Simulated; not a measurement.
# How long does CCSD(T) take for C5H6OS?

C5H6OS (SMILES C#CC(S)C(C)=O) has 13 atoms, and is taken here as neutral and with spin multiplicity 1. A run at the CCSD(T)/def2-SVP level (132 basis functions) needed 87 s, on 2 threads of an AMD EPYC (Zen 3). Every run below took under five minutes.

Neighbour distances include: C–S 1.82 Å, C–O 1.20 Å, C–C 1.21 to 1.55 Å, S–H 1.35 Å. Single points, computed with an electronic-structure code. Each run used 2 threads of an AMD EPYC (Zen 3).
- MP2 (def2-TZVPP, 312 functions; 11 frozen orbitals): 39 s; energy −666.46759 hartree, correlation energy −1.20299 hartree
- CCSD(T) (def2-SVP, 132 functions; 11 frozen orbitals): 87 s; energy −665.88383 hartree, correlation energy −1.06349 hartree

No cost ratio is given, since the runs differ in settings.

Another geometry was used too. Neighbour distances include: C–S 1.84 Å, C–O 1.20 Å, C–C 1.20 to 1.53 Å, S–H 1.33 Å. Single point, run with an electronic-structure code. Settings: def2-SVP (132 functions); no search from other starts. r²SCAN-D4 took 6.9 s on 2 threads of an AMD EPYC (Zen 3). Result: energy −666.96812 hartree, HOMO–LUMO gap 3.90 eV.

The CCSD(T)/def2-SVP run was launched with `dft run input.yaml --threads 2 --pin off --max-ram 5220MiB --events-out events.jsonl --progress --plain --runs-dir runs`.

Each time is the wall time of a single run on a host shared with other jobs, which makes it rough. The program was a development build of December 2026, and later builds may differ in speed. Unless noted, its times include a search for a lower state from other starts. The results hold for the settings shown, and need not be converged.
